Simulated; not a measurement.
# What PBE and r²SCAN cost for LuF3

The system is a crystal of composition LuF3. A relaxation of cell and atoms at the r²SCAN+rVV10 level (8 atoms, 6×6×6 k mesh) finished in 26 s, on 4 threads of an Arm Neoverse V2. Every run below took under a minute.

Starting cell: 8 atoms, space group Pm-3m, edges of 6.023 Å, angles of 60°, 19.29 Å³ per atom. Relaxation of cell and atoms, computed with an electronic-structure code. Settings: plane waves to 500 eV with PAW; a 6×6×6 k mesh; no spin polarisation. r²SCAN+rVV10 took 26 s on 4 threads of an Arm Neoverse V2. Result: relaxed volume 19.26 Å³/atom, gap 6.44 eV.

Starting cell: 8 atoms, space group R-3c, edges of 5.674 Å, angles of 54.4°, 14.05 Å³ per atom. Relaxation of cell and atoms, computed with an electronic-structure code. Settings: plane waves to 420 eV with PAW; a 3×3×3 k mesh; no spin polarisation. PBE took 57 s on 1 thread of an Arm Neoverse V1. Result: relaxed volume 19.69 Å³/atom, gap 6.29 eV.

The r²SCAN+rVV10 run was launched with `dft run input.yaml --threads 4 --pin off --max-ram 4608MiB --backend cpu --events-out ev --progress --plain --runs-dir out`.

Each time is the wall time of a single run on a shared host, where other jobs can slow it. The program was a development build of December 2026, and later builds may differ in speed. Gaps are read on the k mesh, which can miss the band edges. The results hold for the settings shown, and need not be converged.
